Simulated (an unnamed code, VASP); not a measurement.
# What r²SCAN cost for V7

The system is a slab of composition V7. A run at the r²SCAN level (7 atoms, 15×15×1 k mesh) needed 45 min in VASP, with 1 MPI rank on an Intel Xeon (Emerald Rapids).

Starting cell: 7 atoms, edges of 3.020, 2.615 and 28.813 Å, angles of 90°, 90° and 54.7°. Relaxation of the atoms, computed with the unnamed code. Settings: plane waves to 420 eV with PAW; a 15×15×1 k mesh; no spin polarisation; PBEsol. Result: no gap.

Another structure of this composition: 7 atoms, edges of 2.982, 2.582 and 28.650 Å, angles of 90°, 90° and 54.7°. Single point with forces and stress, computed with VASP 6.6.1. Settings: plane waves to 440 eV with PAW (V_sv); a 15×15×1 k mesh; no spin polarisation. r²SCAN took 45 min with 1 MPI rank on an Intel Xeon (Emerald Rapids). Result: no gap, largest force 0.432 eV/Å.

The time of r²SCAN includes a first step with PBE, which took 14 min.

Each step of the r²SCAN run was launched with `mpirun -np 1 vasp_std > vasp.out`.

Each time is the wall time of a single run on a host shared with other jobs, which makes it rough. The results hold for the settings shown, and need not be converged.
